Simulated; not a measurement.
# Timings for C4H3BrCl2: HF and r²SCAN

C4H3BrCl2 (SMILES ClC(Cl)(Br)C1=CC1) has 10 atoms, and is taken here as neutral and with spin multiplicity 1. A run at the r²SCAN-D4/def2-SVP level (139 basis functions) needed 2.4 s, on 4 threads of an Arm Neoverse V1. Every run below took under ten seconds.

Neighbour distances: C–Br 2.00 Å, C–Cl 1.78 to 1.79 Å, C–C 1.30 to 1.50 Å, C–H 1.06 to 1.08 Å. Single points, run with an electronic-structure code. Each run used 4 threads of an Arm Neoverse V1.
- r²SCAN-D4 (def2-SVP, 139 functions; no search from other starts): 2.4 s; energy −3647.80846 hartree
- HF (STO-3G, 59 functions): 0.26 s; energy −3605.05060 hartree

No ratio is drawn from the two times, since the runs differ in settings.

The r²SCAN-D4/def2-SVP run was launched with `dft run input.yaml --threads 4 --pin off --max-ram 7830MiB --events-out events.jsonl --progress --plain --runs-dir runs`.

Times are wall-clock times, each measured once on a host shared with other jobs, which makes it rough. The program was a development build of December 2026, and later builds may differ in speed. Unless noted, its times include a search for a lower state from other starts. Results belong to these settings; their convergence is not shown here.
